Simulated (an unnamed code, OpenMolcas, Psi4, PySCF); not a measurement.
# The cost of calculations on TlI

TlI (SMILES [I][Tl]) has 2 atoms, and is taken here as neutral and with spin multiplicity 1. A run at the CCSD(T)/def2-TZVPP level (100 basis functions) finished in 16 s in the unnamed code, on 1 thread of an Arm Neoverse V1.

Neighbour distances: Tl–I 2.84 Å. Single points, computed with the unnamed code. Settings: def2-TZVPP (100 functions); core potential. Each run used 1 thread of an Arm Neoverse V1.

| Method | Energy (hartree) | Correlation energy (hartree) | HOMO–LUMO gap (eV) | Wall time | Notes |
| --- | --- | --- | --- | --- | --- |
| PBE | −470.33631 | – | 3.35 | 7.2 s |  |
| revPBE | −470.43893 | – | 3.37 | 7.2 s |  |
| r²SCAN | −470.50716 | – | 3.83 | 14 s |  |
| HF | −468.26602 | – | 9.10 | 4.5 s |  |
| B3LYP | −470.47322 | – | 4.51 | 8.4 s |  |
| HSE06 | −470.32188 | – | 4.24 | 9.6 s |  |
| PBE0 | −470.32380 | – | 4.96 | 9.9 s |  |
| B2PLYP | −469.92094 | – | – | 12 s | 8 frozen orbitals |
| MP2 | −469.12199 | −0.85597 | – | 5.4 s | 8 frozen orbitals |
| RPA@PBE | −469.29483 | −1.05714 | – | 13 s | 8 frozen orbitals |
| CCSD(T) | −469.08273 | −0.81670 | – | 16 s | 8 frozen orbitals |

With matching settings and hardware, B2PLYP took about 1.6 times as long as PBE, MP2 about 0.75 times and RPA@PBE about 1.7 times. A ratio under one can come from fewer iterations or a quieter host. No ratio to PBE is drawn for r²SCAN or CCSD(T), since the runs differ in settings. MP2 gives 105 % of the correlation energy of CCSD(T).

The geometry is the same as above. Single points, run with Psi4 1.11. Settings: def2-TZVPP (100 functions); core potential.

| Method | Energy (hartree) | Correlation energy (hartree) | HOMO–LUMO gap (eV) | Dipole (D) | Hardware | Notes |
| --- | --- | --- | --- | --- | --- | --- |
| revPBE | −470.43893 | – | 3.37 | 4.26 | 1 thread, Intel Xeon Platinum 8259CL (Cascade Lake) | also forces |
| r²SCAN | −470.50725 | – | 3.83 | 4.41 | 1 thread, Intel Xeon Platinum 8259CL (Cascade Lake) | also forces |
| HF | −468.26602 | – | 9.10 | 4.96 | 1 thread, Intel Xeon Platinum 8488C (Sapphire Rapids) |  |
| M06-2X | −470.11715 | – | 6.48 | 5.03 | 1 thread, Intel Xeon Platinum 8259CL (Cascade Lake) | also forces |
| DSD-PBEP86 | −469.63700 | – | – | – | 1 thread, AMD EPYC 7R43 (Zen 3) | 8 frozen orbitals; density fitting for correlation |
| MP2 | −469.12199 | −0.85597 | – | – | 1 thread, Intel Xeon Platinum 8488C (Sapphire Rapids) | 8 frozen orbitals |
| MP3 | −469.04945 | −0.78343 | – | – | 1 thread, AMD EPYC 7R43 (Zen 3) | 8 frozen orbitals |
| CCSD(T) | −469.08273 | −0.81670 | – | – | 1 thread, AMD EPYC 9R45 (Zen 5) | 8 frozen orbitals |

MP2 gives 105 % of the correlation energy of CCSD(T).

The geometry is the same as above. Single points, run with PySCF 2.14.0. Settings: core potential.

| Method | Basis | Energy (hartree) | Correlation energy (hartree) | HOMO–LUMO gap (eV) | Dipole (D) | Hardware | Notes |
| --- | --- | --- | --- | --- | --- | --- | --- |
| PBE | def2-TZVPP (100 functions) | −470.33631 | – | 3.35 | 4.21 | 1 thread, Intel Xeon Platinum 8488C (Sapphire Rapids) |  |
| r²SCAN | def2-TZVPP (100 functions) | −470.50718 | – | 3.83 | 4.41 | 1 thread, Intel Xeon Platinum 8488C (Sapphire Rapids) |  |
| B3LYP | def2-TZVPP (100 functions) | −470.47322 | – | 4.51 | 4.44 | 1 thread, Intel Xeon Platinum 8488C (Sapphire Rapids) |  |
| B2PLYP | def2-TZVPP (100 functions) | −469.92094 | – | – | – | 1 thread, Intel Xeon Platinum 8488C (Sapphire Rapids) | 8 frozen orbitals |
| MP2 | def2-TZVP (100 functions) | −469.12199 | −0.85597 | – | – | 1 thread, AMD EPYC 7R43 (Zen 3) | 8 frozen orbitals; also forces |
| CCSD(T) | def2-TZVPP (100 functions) | −469.08273 | −0.81670 | – | – | 1 thread, Intel Xeon Platinum 8488C (Sapphire Rapids) | 8 frozen orbitals |

The geometry is the same as above. Single points, computed with OpenMolcas 26.06. Settings: def2-TZVPP (100 functions); core potential. Hardware for each run: 1 thread of an Arm Neoverse V2.

| Method | Energy (hartree) | Correlation energy (hartree) | HOMO–LUMO gap (eV) | Dipole (D) | Notes |
| --- | --- | --- | --- | --- | --- |
| PBE | −470.33631 | – | 3.35 | 4.21 | also forces |
| r²SCAN | −470.50720 | – | 3.83 | 4.41 | also forces |
| HF | −468.26602 | – | 9.10 | 4.96 | also forces |
| B3LYP | −470.47322 | – | 4.51 | 4.44 | also forces |
| B2PLYP | −469.92094 | – | – | – | 8 frozen orbitals |
| MP2 | −469.12199 | −0.85597 | – | – | 8 frozen orbitals |
| CCSD(T) | −469.08273 | −0.81670 | – | – | 8 frozen orbitals; Cholesky decomposition |

The CCSD(T)/def2-TZVPP (unnamed code) run was launched with `dft run input.yaml --threads 1 --pin off --max-ram 3480MiB --events-out events.jsonl --progress --plain --runs-dir runs`.

Times are wall-clock times, each measured once on a shared host, where other jobs can slow it. The times of the unnamed code are those of a development build of December 2026. Unless noted, its times include a search for a lower state from other starts. Results belong to these settings; their convergence is not shown here.
